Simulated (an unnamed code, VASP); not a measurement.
# Timings for GeAs3P: r²SCAN

The system is a crystal of composition GeAs3P. A relaxation of cell and atoms at the r²SCAN+rVV10 level (10 atoms, 4×6×4 k mesh) finished in 4.4 min in the unnamed code, on 2 threads of an AMD EPYC 7R13 (Zen 3).

Starting cell: 10 atoms, space group P2_1/m, edges of 7.287, 3.705 and 7.911 Å, angles of 90°, 95.5° and 90°, 21.26 Å³ per atom. Relaxation of cell and atoms, computed with the unnamed code. Further output: fields on a grid. Settings: plane waves to 500 eV with PAW; a 4×6×4 k mesh; no spin polarisation. r²SCAN+rVV10 took 4.4 min on 2 threads of an AMD EPYC 7R13 (Zen 3). Result: relaxed volume 21.93 Å³/atom, no gap.

The cell is the same as at the start above. Single point with forces, stress and fields on a grid, run with VASP 6.6.1. Settings: plane waves to 500 eV with PAW (As, Ge_d, P); a 4×6×4 k mesh; no spin polarisation; PBEsol. Result: no gap, pressure 0.3 GPa, largest force 0.055 eV/Å.

The r²SCAN+rVV10 run was launched with `dft run input.yaml --threads 2 --pin off --max-ram 20275MiB --backend cpu --events-out ev --progress --plain --runs-dir out`.

Each time is the wall time of a single run on a host shared with other jobs, which makes it rough. The unnamed code was a development build of December 2026, and later builds may differ in speed. Results belong to these settings; their convergence is not shown here.
